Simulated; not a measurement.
# Timings for C2H4NaSn: HF and r²SCAN

C2H4NaSn (SMILES [CH2][C][Sn][NaH2]) has 8 atoms, and is taken here as neutral and with spin multiplicity 2. A run at the r²SCAN-D4/def2-SVP level (89 basis functions) finished in 4.8 s, on 2 threads of an Arm Neoverse V1. Every run below took under ten seconds.

Neighbour distances include: Na–Sn 2.90 Å, Sn–C 2.19 Å, C–C 1.30 Å, Na–H 1.83 to 1.93 Å. Single points, computed with an electronic-structure code. Settings: unrestricted. Hardware for each run: 2 threads of an Arm Neoverse V1.
- r²SCAN-D4 (def2-SVP, 89 functions; no search from other starts; core potential): 4.8 s; energy −454.96991 hartree
- HF (STO-3G, 50 functions): 0.99 s; energy −6200.10714 hartree

No ratio is drawn from the two times, since the runs differ in settings. ⟨S²⟩ of the unrestricted determinant reaches 1.08, against 0.75 for a pure spin state.

The r²SCAN-D4/def2-SVP run was launched with `dft run input.yaml --threads 2 --pin off --max-ram 4350MiB --events-out events.jsonl --progress --plain --runs-dir runs`.

Times are wall-clock times, each measured once on a shared host, where other jobs can slow it. The program was a development build of December 2026, and later builds may differ in speed. Unless noted, its times include a search for a lower state from other starts. The results hold for the settings shown, and need not be converged.
